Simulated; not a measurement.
What PBE and r²SCAN cost for Be2RuAu

The system is a crystal of composition Be2RuAu. A relaxation of cell and atoms at the r²SCAN level (4 atoms, 14×14×14 k mesh) needed 39 s, on 1 thread of an Arm Neoverse V2. Every run below took under a minute.

Starting cell: 4 atoms, space group Fm-3m, edges of 4.004 Å, angles of 60°, 11.35 Å³ per atom. Relaxations of cell and atoms, computed with an electronic-structure code. Settings: a 14×14×14 k mesh; no spin polarisation.

Method  Basis        Relaxed volume (Å³/atom)  Gap (eV)  Wall time  Hardware
PBE     PAW, 420 eV  11.49                     none      13 s       1 thread, AMD EPYC 9R14 (Zen 4)
r²SCAN  PAW, 500 eV  11.30                     none      39 s       1 thread, Arm Neoverse V2

No cost ratio is given, since the runs differ in hardware and settings.

The r²SCAN run was launched with:
    dft run input.yaml --threads 1 --pin off --max-ram 2560MiB --backend cpu --events-out ev --progress --plain --runs-dir out

Each time is the wall time of a single run on a shared host, where other jobs can slow it. The program was a development build of December 2026, and later builds may differ in speed. Results belong to these settings; their convergence is not shown here.
